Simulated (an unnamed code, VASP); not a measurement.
# MgF2: results and run times by method

The system is a crystal of composition MgF2. A run at the G₀W₀@PBE level (6 atoms, 4×4×4 k mesh) finished in 4.7 min in the unnamed code, on 4 threads of an Intel Xeon at 2.7 GHz.

Cell: 6 atoms, space group P4_2/mnm, edges of 4.622, 4.622 and 3.046 Å, angles of 90°, 10.85 Å³ per atom. Single points, run with the unnamed code. Settings: no spin polarisation.

| Method | Basis | k mesh | Gap (eV) | Pressure (GPa) | Largest force (eV/Å) | Wall time | Hardware | Notes |
| --- | --- | --- | --- | --- | --- | --- | --- | --- |
| PBE | PAW, 420 eV | 6×6×8 | 7.16 | 4.9 | 0.027 | 4.0 s | 4 threads, Intel Xeon at 2.7 GHz | also forces, stress, bands on a path and fields on a grid |
| r²SCAN | PAW, 500 eV | 6×6×8 | 8.07 | 0.0 | 0.000 | 5.7 s | 4 threads, Intel Xeon at 2.7 GHz | also forces, stress and bands on a path |
| HF | PAW, 420 eV | 4×4×6 | 19.85 | −0.8 | 0.045 | 69 s | 4 threads, Intel Xeon at 2.7 GHz | also forces, stress and bands on a path |
| HSE06 | PAW, 420 eV | 4×4×6 | 9.47 | 1.1 | 0.022 | 54 s | 4 threads, Intel Xeon at 2.7 GHz | also forces, stress and bands on a path |
| HSE06 | PAW, 420 eV | 4×4×6 | 9.47 | 1.1 | 0.022 | 21 s | 1 × NVIDIA H100 + 2 threads, AMD EPYC 7R13 (Zen 3) | also forces, stress, bands on a path and fields on a grid |
| PBE0 | PAW, 420 eV | 4×4×6 | 10.24 | 1.1 | 0.022 | 58 s | 4 threads, Intel Xeon at 2.7 GHz | also forces, stress and bands on a path |
| G₀W₀@PBE | PAW, 420 eV | 4×4×4 | 11.42 | – | – | 4.7 min | 4 threads, Intel Xeon at 2.7 GHz | 356 empty bands; screening to 180 eV; contour deformation |

With matching settings and hardware, PBE0 took about 0.84 times as long as HF. A ratio under one can come from fewer iterations or a quieter host. No ratio to HF is drawn for HSE06 (GPU) or G₀W₀@PBE, since the runs differ in hardware or settings. The 11.42 eV of G₀W₀@PBE is a quasiparticle gap; its starting point has 7.16 eV.

Starting cell: 6 atoms, space group P4_2/mnm, edges of 4.698, 4.698 and 3.093 Å, angles of 90°, 11.38 Å³ per atom. Relaxations of cell and atoms, computed with VASP 6.6.1. Settings: a 6×6×8 k mesh; no spin polarisation.

| Method | Basis | Relaxed volume (Å³/atom) | Gap (eV) |
| --- | --- | --- | --- |
| PBE-D3(BJ) | PAW (F, Mg), 600 eV | 11.00 | 7.02 |
| r²SCAN | PAW (F, Mg), 660 eV | 10.70 | 8.13 |

The G₀W₀@PBE run was launched with `dft run input.yaml --threads 4 --pin off --max-ram 9216MiB --backend cpu --events-out ev --progress --plain --runs-dir out`.

Each time is the wall time of a single run on a host shared with other jobs, which makes it rough. Other jobs may have used the GPU too. The unnamed code was a development build of December 2026, and later builds may differ in speed. Gaps are read on the k mesh, which can miss the band edges. The results hold for the settings shown, and need not be converged.
